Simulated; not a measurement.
# What r²SCAN and PBE0 cost for C9H12F3Os

C9H12F3Os has 25 atoms, and is taken here with a charge of −1 and with spin multiplicity 3, which need not be its ground state. A run at the PBE0/def2-SVPD level (380 basis functions) needed 92 s, on 8 threads of an Arm Neoverse V2. Every run below took under five minutes.

Neighbour distances: Os–C 2.01 to 2.26 Å, C–F 1.39 to 1.42 Å, C–C 1.35 to 1.45 Å, C–H 1.10 to 1.12 Å. Single point, computed with an electronic-structure code. Settings: def2-SVPD (380 functions); unrestricted; core potential. PBE0 took 92 s on 8 threads of an Arm Neoverse V2. Result: energy −739.17415 hartree.

Another geometry was used too. Neighbour distances: Os–C 2.01 to 2.69 Å, C–F 1.37 to 1.40 Å, C–C 1.33 to 1.44 Å, C–H 1.08 to 1.11 Å. Single point, run with an electronic-structure code. Settings: def2-SVPD (380 functions); unrestricted; no search from other starts; core potential. r²SCAN-D4 took 26 s on 8 threads of an Arm Neoverse V2. Result: energy −739.60040 hartree.

The PBE0 run was launched with `dft run input.yaml --threads 8 --pin off --max-ram 20880MiB --events-out events.jsonl --progress --plain --runs-dir runs`.

Times are wall-clock times, each measured once on a shared host, where other jobs can slow it. The times of the program are those of a development build of December 2026. Unless noted, its times include a search for a lower state from other starts. Results belong to these settings; their convergence is not shown here.
